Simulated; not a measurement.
# The cost of calculations on C3H8AlCl2N

C3H8AlCl2N has 15 atoms, and is taken here with a charge of +1 and with spin multiplicity 2. A run at the B2PLYP/aug-pcseg-2 level (518 basis functions) took 53 s, on 4 threads of an AMD EPYC 9R45 (Zen 5).

Neighbour distances include: Al–Cl 2.09 Å, Al–N 1.76 Å, C–N 1.45 Å, C–C 1.51 Å. Single point, run with an electronic-structure code. Settings: 6-31++G** (186 functions); unrestricted; no search from other starts. r²SCAN0 took 3.0 s on 4 threads of an AMD EPYC 9R45 (Zen 5). Result: energy −1336.31652 hartree.

Another geometry was used too. Neighbour distances include: Al–Cl 1.93 to 2.22 Å, Al–N 1.81 Å, C–N 1.29 to 1.44 Å, C–C 1.47 Å. The geometry need not be a minimum. Single point, computed with an electronic-structure code. Settings: aug-pcseg-2 (518 functions); unrestricted. B2PLYP (19 frozen orbitals) took 53 s on 4 threads of an AMD EPYC 9R45 (Zen 5). Result: energy −1336.04615 hartree.

The B2PLYP/aug-pcseg-2 run was launched with `dft run in.yaml --threads 4 --pin off --events-out ev --progress --plain --max-ram 11315MiB`.

Each time is the wall time of a single run on a host shared with other jobs, which makes it rough. The times of the program are those of a development build of December 2026. Unless noted, its times include a search for a lower state from other starts. Results belong to these settings; their convergence is not shown here.
